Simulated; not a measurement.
# What PBE and PBE0 cost for C2H6BeO

C2H6BeO has 10 atoms, and is taken here with a charge of +1 and with spin multiplicity 2. A run at the PBE0-D4/def2-TZVP level (148 basis functions) finished in 7.5 s, on 4 threads of an Arm Neoverse V1, building on an earlier run. Every run below took under a minute.

Neighbour distances: C–O 1.38 Å, Be–O 1.39 Å, Be–C 1.69 Å, C–H 1.09 to 1.10 Å. Single points, run with an electronic-structure code. Settings: def2-TZVP (148 functions); unrestricted; no search from other starts; started from an earlier run. Each one ran with 4 threads of an Arm Neoverse V1.

| Method | Energy (hartree) | Wall time |
| --- | --- | --- |
| PBE-D4 | −169.31407 | 5.5 s |
| r²SCAN-D4 | −169.43635 | 11 s |
| PBE0-D4 | −169.31883 | 7.5 s |

No ratio to PBE-D4 is drawn for r²SCAN-D4 or PBE0-D4, because of a start from an earlier run.

The PBE0-D4 run was launched with `dft run in.yaml --threads 4 --pin off --events-out ev --progress --plain --max-ram 3916MiB`.

Each time is the wall time of a single run on a shared host, where other jobs can slow it. The times of the program are those of a development build of December 2026. The results hold for the settings shown, and need not be converged.
